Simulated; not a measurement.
# Timings for GaNH5SOCl: HF and PBE0

GaNH5SOCl has 10 atoms, and is taken here as neutral and with spin multiplicity 1. A geometry optimisation at the PBE0/def2-SVP level (121 basis functions) took 41 s, on 4 threads of an Intel Xeon Platinum 8488C (Sapphire Rapids). Every run below took under five minutes.

Neighbour distances at the start include: Ga–Cl 2.22 Å, Ga–O 1.77 Å, Ga–N 1.80 Å, S–H 1.35 to 1.38 Å. No bond of normal length joins GaNH3OCl and H2S, which come within 2.57 Å. Geometry optimisation, run with an electronic-structure code. Settings: def2-SVP (121 functions). PBE0 took 41 s on 4 threads of an Intel Xeon Platinum 8488C (Sapphire Rapids). Result: energy −2915.04139 hartree, dipole 2.19 D.

Neighbour distances at the start include: Ga–Cl 2.15 Å, Ga–O 1.78 Å, Ga–N 1.80 Å, S–H 1.33 to 1.37 Å. No bond of normal length joins GaNH3OCl and H2S, which come within 2.21 Å. Geometry optimisation, run with an electronic-structure code. Settings: def2-SVP (121 functions). HF took 2.4 min on 2 threads of an Arm Neoverse V1. Result: energy −2912.00569 hartree, dipole 2.29 D.

The PBE0 run was launched with `dft run input.yaml --threads 4 --pin off --max-ram 5120MiB --backend cpu --events-out ev --progress --plain --runs-dir out`.

Times are wall-clock times, each measured once on a host shared with other jobs, which makes it rough. The times of the program are those of a development build of December 2026. Unless noted, its times include a search for a lower state from other starts. The results hold for the settings shown, and need not be converged.
